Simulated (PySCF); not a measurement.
# How long does HSE06 take for C9H8O3S2?

C9H8O3S2 (SMILES COC(=O)c1cc2scc(OC)c2s1) has 22 atoms, and is taken here as neutral and with spin multiplicity 1. An NMR calculation at the HSE06/6-31G* level (220 basis functions) needed 2.1 min in PySCF, on 1 thread of an Arm Neoverse V1.

Neighbour distances: C–S 1.72 to 1.74 Å, C–O 1.21 to 1.42 Å, C–C 1.37 to 1.46 Å, C–H 1.07 to 1.09 Å. NMR calculations, run with PySCF 2.14.0 (with in-house routines). Settings: 6-31G* (220 functions); density fitting. Each one ran with 1 thread of an Arm Neoverse V1.
- CAM-B3LYP: 84 s; mean C shielding 79.6 ppm, mean H shielding 27.75 ppm, HOMO–LUMO gap 6.78 eV
- HSE06: 2.1 min; mean C shielding 81.9 ppm, mean H shielding 27.70 ppm, HOMO–LUMO gap 3.86 eV

Each time is the wall time of a single run on a shared host, where other jobs can slow it. Results belong to these settings; their convergence is not shown here.
